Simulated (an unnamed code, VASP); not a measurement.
# What PBE and HSE06 cost for LuPd2

The system is a crystal of composition LuPd2. A run at the HSE06 level (6 atoms, 3×3×3 k mesh) needed 87 min in VASP, with 1 MPI rank on an AMD EPYC 7R13 (Zen 3).

Cell: 6 atoms, space group Fd-3m, edges of 5.267 Å, angles of 60°, 17.22 Å³ per atom. Single point with fields on a grid, computed with VASP 6.6.1. Settings: plane waves to 520 eV with PAW (Lu, Pd); a 3×3×3 k mesh; no spin polarisation. HSE06 took 87 min with 1 MPI rank on an AMD EPYC 7R13 (Zen 3). Result: no gap, pressure 9.0 GPa.

The time of HSE06 includes a first step with PBE, which took 38 s. A busy host probably lengthened the run of HSE06.

The starting cell is the same as above. Relaxation of cell and atoms, run with the unnamed code. Further output: DOS, Bader charges, populations and fields on a grid. Settings: plane waves to 420 eV with PAW; a 6×6×6 k mesh; no spin polarisation; started from an earlier run; PBE. Result: relaxed volume 18.51 Å³/atom, no gap.

Each step of the HSE06 run was launched with `mpirun -np 1 vasp_std > vasp.out`.

Each time is the wall time of a single run on a host shared with other jobs, which makes it rough. The unnamed code was a development build of December 2026. The 3×3×3 mesh is coarse, and a denser one would cost more. Results belong to these settings; their convergence is not shown here.
